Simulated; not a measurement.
# The cost of calculations on Si2NH4

Si2NH4 (SMILES [SiH2]=N[SiH2-]) has 7 atoms, and is taken here with a charge of −1 and with spin multiplicity 1. A run at the CCSD(T)/def2-TZVPPD level (201 basis functions) finished in 49 s, on 2 threads of an Arm Neoverse V2. Every run below took under a minute.

Neighbour distances: Si–N 1.64 Å, Si–H 1.52 Å. Single points, run with an electronic-structure code. Settings: def2-TZVPPD (201 functions). Hardware for each run: 2 threads of an Arm Neoverse V2.

| Method | Energy (hartree) | Correlation energy (hartree) | HOMO–LUMO gap (eV) | Wall time | Notes |
| --- | --- | --- | --- | --- | --- |
| PBE-D4 | −635.81662 | – | – | 4.1 s |  |
| r²SCAN-D4 | −636.09100 | – | – | 9.5 s |  |
| B3LYP-D4 | −636.23202 | – | – | 3.4 s |  |
| PBE0-D4 | −635.85978 | – | 2.39 | 3.4 s |  |
| ωB97M-V | −636.08726 | – | – | 12 s |  |
| CCSD(T) | −635.16877 | −0.55234 | – | 49 s | 11 frozen orbitals |

On like hardware and at like settings, r²SCAN-D4 took about 2.3 times as long as PBE-D4, ωB97M-V about 2.9 times and CCSD(T) about 12 times.

The CCSD(T) run was launched with `dft run in.yaml --threads 2 --pin off --events-out ev --progress --plain --max-ram 4352MiB`.

Each time is the wall time of a single run on a shared host, where other jobs can slow it. The times of the program are those of a development build of December 2026. Unless noted, its times include a search for a lower state from other starts. The results hold for the settings shown, and need not be converged.
